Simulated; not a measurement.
# How long does r²SCAN take for MgH12O6Cl2?

The system is a periodic cell of composition MgH12O6Cl2. A run at the r²SCAN level (21 atoms, 4×4×4 k mesh) finished in 46 s, on 1 thread of an Intel Xeon Platinum 8259CL (Cascade Lake).

Cell: 21 atoms, space group C2/m, edges of 6.118, 6.118 and 6.110 Å, angles of 93.2°, 93.2° and 71.4°, 10.30 Å³ per atom. Single points with forces, stress, populations and field gradients, run with an electronic-structure code. Settings: a 4×4×4 k mesh; no spin polarisation. Each run used 1 thread of an Intel Xeon Platinum 8259CL (Cascade Lake).
- PBE (plane waves to 420 eV with PAW): 25 s; gap 4.87 eV, pressure 0.5 GPa, largest force 0.303 eV/Å
- r²SCAN (plane waves to 500 eV with PAW): 46 s; gap 5.44 eV, pressure −2.1 GPa, largest force 0.716 eV/Å

No ratio is drawn from the two times, since the runs differ in settings.

The r²SCAN run was launched with `dft run input.yaml --threads 1 --pin off --max-ram 2560MiB --backend cpu --events-out ev --progress --plain --runs-dir out`.

Each time is the wall time of a single run on a shared host, where other jobs can slow it. The program was a development build of December 2026, and later builds may differ in speed. Gaps are read on the k mesh, which can miss the band edges. Results belong to these settings; their convergence is not shown here.
